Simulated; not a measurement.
# Zn7O: results and run times by method

The system is a crystal of composition Zn7O. A run at the r²SCAN level (8 atoms, 12×12×2 k mesh) finished in 41 s, on 1 thread of an AMD EPYC (Zen 3).

Cell: 8 atoms, space group P-3m1, edges of 2.928, 2.928 and 15.320 Å, angles of 90°, 90° and 120°, 14.21 Å³ per atom. Single points with forces and stress, run with an electronic-structure code. Settings: a 12×12×2 k mesh; no spin polarisation. Each run used 1 thread of an AMD EPYC (Zen 3).

| Method | Basis | Gap (eV) | Pressure (GPa) | Largest force (eV/Å) | Wall time |
| --- | --- | --- | --- | --- | --- |
| PBE | PAW, 420 eV | none | 0.0 | 0.015 | 22 s |
| r²SCAN | PAW, 500 eV | none | −4.6 | 0.171 | 41 s |

No cost ratio is given, since the runs differ in settings.

The r²SCAN run was launched with `dft run input.yaml --threads 1 --pin off --max-ram 2560MiB --backend cpu --events-out ev --progress --plain --runs-dir out`.

Times are wall-clock times, each measured once on a shared host, where other jobs can slow it. The program was a development build of December 2026, and later builds may differ in speed. Results belong to these settings; their convergence is not shown here.
